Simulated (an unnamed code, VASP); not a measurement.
# Ca4Mg8O12 at 3 levels of theory: results, times and hardware

The system is an interface cell of composition Ca4Mg8O12. A run at the HSE06 level (24 atoms, 4×4×1 k mesh) needed 54 s in the unnamed code, on 7 threads of an Arm Neoverse V2.

Cell: 24 atoms, edges of 3.371, 3.371 and 25.411 Å, angles of 90°. Single points with forces, populations and analysis of states, run with the unnamed code. Settings: a 4×4×1 k mesh; no spin polarisation. Each one ran with 7 threads of an Arm Neoverse V2.
- r²SCAN (plane waves to 500 eV with PAW): 6.0 s; gap 3.94 eV, largest force 0.139 eV/Å
- HSE06 (plane waves to 420 eV with PAW): 54 s; gap 4.69 eV, largest force 0.131 eV/Å

No cost ratio is given, since the runs differ in settings.

The cell is the same as above. Single points with forces and stress, run with VASP 6.6.1. Settings: no spin polarisation. Each one ran with 1 MPI rank on an Intel Xeon.
- PBEsol (plane waves to 520 eV with PAW (Ca_sv, Mg, O); 6×6×1 mesh; also fields on a grid): gap 3.07 eV, largest force 0.053 eV/Å
- r²SCAN (plane waves to 580 eV with PAW (Ca_sv, Mg, O); 4×4×1 mesh): gap 3.92 eV, largest force 0.241 eV/Å

r²SCAN includes a first step with PBE.

Each step of the r²SCAN (VASP) run was launched with `mpirun -np 1 vasp_std > vasp.out`.

Times are wall-clock times, each measured once on a shared host, where other jobs can slow it. The times of the unnamed code are those of a development build of December 2026. Gaps lie between the cell's highest filled and lowest empty level on the k mesh. The results hold for the settings shown, and need not be converged.
